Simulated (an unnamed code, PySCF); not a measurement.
# How long does CCSD(T) take for C3H11N2PSi?

C3H11N2PSi (SMILES CN1CCN[SiH]1P) has 18 atoms, and is taken here as neutral and with spin multiplicity 1. A run at the CCSD(T)/def2-SVP level (161 basis functions) took 35 s in the unnamed code, on 4 threads of an Arm Neoverse V2.

Neighbour distances include: Si–P 2.30 Å, Si–N 1.74 Å, C–N 1.44 to 1.46 Å, C–C 1.54 Å. Single points, run with the unnamed code. Hardware for each run: 4 threads of an Arm Neoverse V2.
- MP2 (def2-TZVPP, 393 functions; 15 frozen orbitals): 10 s; energy −859.93257 hartree, correlation energy −1.20845 hartree
- CCSD(T) (def2-SVP, 161 functions; 15 frozen orbitals): 35 s; energy −859.33205 hartree, correlation energy −1.08820 hartree

No cost ratio is given, since the runs differ in settings.

Another geometry was used too. Neighbour distances include: Si–P 2.24 Å, Si–N 1.72 Å, C–N 1.44 to 1.45 Å, C–C 1.52 Å. TDDFT calculation with polarisability, computed with PySCF 2.14.0 (with in-house routines). Settings: def2-SVPD (236 functions); density fitting; PBE0 (6 singlets and 2 triplets). Result: lowest singlet excitation 5.22 eV, HOMO–LUMO gap 6.50 eV.

Another geometry was used too. Neighbour distances include: Si–P 2.24 Å, Si–N 1.71 to 1.73 Å, C–N 1.43 to 1.45 Å, C–C 1.54 Å. Single point, computed with the unnamed code. Settings: def2-SVP (161 functions); no search from other starts. r²SCAN-D4 took 2.1 s on 4 threads of an Arm Neoverse V2. Result: energy −860.75742 hartree.

The CCSD(T)/def2-SVP run was launched with `dft run input.yaml --threads 4 --pin off --max-ram 7830MiB --events-out events.jsonl --progress --plain --runs-dir runs`.

Times are wall-clock times, each measured once on a shared host, where other jobs can slow it. The times of the unnamed code are those of a development build of December 2026. Unless noted, its times include a search for a lower state from other starts. The results hold for the settings shown, and need not be converged.
